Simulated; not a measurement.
# Si3H6S3: results and run times by method

Si3H6S3 has 12 atoms, and is taken here with a charge of +1 and with spin multiplicity 2. A run at the CCSD(T)/def2-SVP level (138 basis functions) took 13 s, on one NVIDIA H100 GPU and 2 threads of an AMD EPYC 7R13 (Zen 3), building on an earlier run. Every run below took under a minute.

Neighbour distances: Si–S 2.17 Å, Si–H 1.50 Å. Single points, computed with an electronic-structure code. Settings: unrestricted; no search from other starts.

| Method | Basis | Energy (hartree) | Correlation energy (hartree) | Wall time | Hardware | Notes |
| --- | --- | --- | --- | --- | --- | --- |
| PBE-D4 | def2-TZVP (258 functions) | −2065.63615 | – | 11 s | 2 threads, AMD EPYC 7R13 (Zen 3) | started from an earlier run |
| PBE0-D4 | def2-TZVP (258 functions) | −2065.80621 | – | 30 s | 2 threads, AMD EPYC 7R13 (Zen 3) |  |
| CCSD(T) | def2-SVP (138 functions) | −2062.84098 | −0.75983 | 13 s | 1 × NVIDIA H100 + 2 threads, AMD EPYC 7R13 (Zen 3) | 30 frozen orbitals; started from an earlier run |

No ratio to PBE-D4/def2-TZVP is drawn for PBE0-D4/def2-TZVP or CCSD(T)/def2-SVP, since the runs differ in hardware or settings.

The CCSD(T)/def2-SVP run was launched with `dft run in.yaml --threads 2 --pin off --events-out ev --progress --plain --max-ram 32768MiB --backend cuda --devices 0, --max-vram 18GiB`.

Times are wall-clock times, each measured once on a shared host, where other jobs can slow it. Other jobs may have used the GPU too. The times of the program are those of a development build of December 2026. Results belong to these settings; their convergence is not shown here.
